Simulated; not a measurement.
# How long does CCSD(T) take for CH3BOS?

CH3BOS has 7 atoms, and is taken here as neutral and with spin multiplicity 1. A run at the CCSD(T)/def2-TZVPP level (177 basis functions) took 40 s, on 2 threads of an Arm Neoverse V2. Every run below took under a minute.

Neighbour distances include: C–S 1.87 Å, B–S 1.78 Å, C–O 1.37 Å, O–H 0.96 Å. Single points, run with an electronic-structure code. Settings: def2-TZVPP (177 functions). Hardware for each run: 2 threads of an Arm Neoverse V2.
- PBE-D4: 1.9 s; energy −537.80635 hartree
- r²SCAN-D4: 3.8 s; energy −538.03588 hartree
- B3LYP-D4: 2.5 s; energy −538.17281 hartree
- PBE0-D4: 2.7 s; energy −537.84285 hartree, HOMO–LUMO gap 4.64 eV
- ωB97M-V: 8.0 s; energy −538.07165 hartree
- CCSD(T) (8 frozen orbitals): 40 s; energy −537.39140 hartree, correlation energy −0.73108 hartree

With matching settings and hardware, r²SCAN-D4 took about 2.0 times as long as PBE-D4, ωB97M-V about 4.2 times and CCSD(T) about 21 times.

The CCSD(T) run was launched with `dft run in.yaml --threads 2 --pin off --events-out ev --progress --plain --max-ram 4352MiB`.

Each time is the wall time of a single run on a host shared with other jobs, which makes it rough. The program was a development build of December 2026, and later builds may differ in speed. Unless noted, its times include a search for a lower state from other starts. Results belong to these settings; their convergence is not shown here.
